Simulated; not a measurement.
# The cost of calculations on Mg4SeS3

The system is a crystal of composition Mg4SeS3. A run at the HSE06 level (8 atoms, 4×4×2 k mesh) needed 1.9 min, on 4 threads of an Arm Neoverse V2. Every run below took under five minutes.

Cell: 8 atoms, space group Cm, edges of 7.708, 7.708 and 7.058 Å, angles of 117.2°, 117.2° and 30.7°, 23.54 Å³ per atom. Single points with forces, stress and bands on a path, computed with an electronic-structure code. Settings: no spin polarisation. Hardware for each run: 4 threads of an Arm Neoverse V2.

| Method | Basis | k mesh | Gap (eV) | Pressure (GPa) | Largest force (eV/Å) | Wall time |
| --- | --- | --- | --- | --- | --- | --- |
| PBE | PAW, 420 eV | 6×6×4 | 3.12 | 1.1 | 0.032 | 16 s |
| r²SCAN | PAW, 500 eV | 6×6×4 | 3.79 | 0.0 | 0.000 | 21 s |
| HSE06 | PAW, 420 eV | 4×4×2 | 4.13 | 0.1 | 0.019 | 1.9 min |
| PBE0 | PAW, 420 eV | 4×4×2 | 4.82 | 0.0 | 0.020 | 1.9 min |

No ratio to PBE is drawn for r²SCAN, HSE06 or PBE0, since the runs differ in settings.

Starting cell: 8 atoms, space group Cm, edges of 7.756, 7.756 and 7.105 Å, angles of 117.2°, 117.2° and 30.7°, 24.00 Å³ per atom. Relaxation of cell and atoms, computed with an electronic-structure code. Settings: plane waves to 500 eV with PAW; a 6×6×4 k mesh; no spin polarisation. r²SCAN took 65 s on 4 threads of an Arm Neoverse V2. Result: relaxed volume 23.54 Å³/atom, gap 3.79 eV.

The HSE06 run was launched with `dft run input.yaml --threads 4 --pin off --max-ram 5529MiB --backend cpu --events-out ev --progress --plain --runs-dir out`.

Times are wall-clock times, each measured once on a shared host, where other jobs can slow it. The program was a development build of December 2026, and later builds may differ in speed. Gaps are read on the k mesh, which can miss the band edges. Results belong to these settings; their convergence is not shown here.
